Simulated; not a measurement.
# C4H7ClOSi: results and run times by method

C4H7ClOSi (SMILES ClC1=CCC[SiH2]O1) has 14 atoms, and is taken here as neutral and with spin multiplicity 1. A run at the CCSD(T)/def2-SVP level (141 basis functions) took 25 s, on 4 threads of an Arm Neoverse V1. Every run below took under a minute.

Neighbour distances include: C–Cl 1.73 Å, Si–O 1.70 Å, Si–C 1.87 Å, C–O 1.34 Å. Single points, run with an electronic-structure code. Hardware for each run: 4 threads of an Arm Neoverse V1.
- MP2 (def2-TZVPP, 337 functions; 15 frozen orbitals): 12 s; energy −980.17393 hartree, correlation energy −1.19640 hartree
- CCSD(T) (def2-SVP, 141 functions; 15 frozen orbitals): 25 s; energy −979.49576 hartree, correlation energy −1.04729 hartree

No ratio is drawn from the two times, since the runs differ in settings.

Another geometry was used too. Neighbour distances include: C–Cl 1.73 Å, Si–O 1.65 Å, Si–C 1.90 Å, C–O 1.33 Å. Single point, run with an electronic-structure code. Settings: def2-SVP (141 functions); no search from other starts. r²SCAN-D4 took 2.8 s on 4 threads of an Arm Neoverse V1. Result: energy −980.97743 hartree.

The CCSD(T)/def2-SVP run was launched with `dft run input.yaml --threads 4 --pin off --max-ram 7830MiB --events-out events.jsonl --progress --plain --runs-dir runs`.

Times are wall-clock times, each measured once on a shared host, where other jobs can slow it. The program was a development build of December 2026, and later builds may differ in speed. Unless noted, its times include a search for a lower state from other starts. The results hold for the settings shown, and need not be converged.
